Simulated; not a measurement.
# BSbNH5 at 12 levels of theory: results, times and hardware

BSbNH5 (SMILES N[BH][SbH2]) has 8 atoms, and is taken here as neutral and with spin multiplicity 1. A run at the CCSD(T)/def2-TZVPP level (182 basis functions) needed 73 s, on 2 threads of an Arm Neoverse V2. Every run below took under five minutes.

Neighbour distances include: B–Sb 2.25 Å, B–N 1.38 Å, Sb–H 1.71 Å, N–H 1.01 Å. Single points, run with an electronic-structure code. Hardware for each run: 2 threads of an Arm Neoverse V2.

| Method | Basis | Energy (hartree) | Correlation energy (hartree) | HOMO–LUMO gap (eV) | Dipole (D) | Wall time | Notes |
| --- | --- | --- | --- | --- | --- | --- | --- |
| BLYP-D4 | def2-TZVPP (182 functions) | −322.84076 | – | 4.44 | – | 1.9 s | core potential |
| revPBE-D4 | def2-TZVPP (182 functions) | −322.95475 | – | 4.46 | – | 1.9 s | core potential |
| B97M-V | def2-TZVPP (182 functions) | −322.91714 | – | 4.83 | – | 8.5 s | core potential |
| r²SCAN-D4 | def2-TZVPP (182 functions) | −322.96130 | – | 4.92 | 2.57 | 4.4 s | core potential; also forces |
| HF | STO-3G (42 functions) | −6332.41492 | – | – | 2.53 | 0.60 s | no search from other starts; also forces |
| CAM-B3LYP-D4 | def2-TZVPP (182 functions) | −322.86778 | – | 8.61 | – | 3.0 s | core potential |
| HSE06-D4 | def2-TZVPP (182 functions) | −322.81716 | – | 5.56 | – | 2.6 s | core potential |
| PBE0-D4 | def2-TZVPP (182 functions) | −322.82448 | – | 6.32 | – | 2.5 s | core potential |
| PBE-QIDH | def2-TZVPP (182 functions) | −322.60796 | – | – | – | 5.5 s | 6 frozen orbitals; core potential |
| MP2 | def2-QZVPP (346 functions) | −322.30435 | −0.93794 | – | – | 15 s | 6 frozen orbitals; core potential |
| RPA@PBE | def2-TZVPP (182 functions) | −322.37693 | −1.05382 | – | – | 5.5 s | 6 frozen orbitals; core potential |
| CCSD(T) | def2-TZVPP (182 functions) | −322.08202 | −0.72138 | – | – | 73 s | 6 frozen orbitals; core potential |

At the same numerical settings on the same kind of machine, PBE-QIDH/def2-TZVPP took about 2.8 times as long as BLYP-D4/def2-TZVPP, RPA@PBE/def2-TZVPP about 2.8 times and CCSD(T)/def2-TZVPP about 37 times. No ratio to BLYP-D4/def2-TZVPP is drawn for r²SCAN-D4/def2-TZVPP or MP2/def2-QZVPP, since the runs differ in settings.

The CCSD(T)/def2-TZVPP run was launched with `dft run in.yaml --threads 2 --pin off --events-out ev --progress --plain --max-ram 4352MiB`.

Times are wall-clock times, each measured once on a host shared with other jobs, which makes it rough. The program was a development build of December 2026, and later builds may differ in speed. Unless noted, its times include a search for a lower state from other starts. The results hold for the settings shown, and need not be converged.
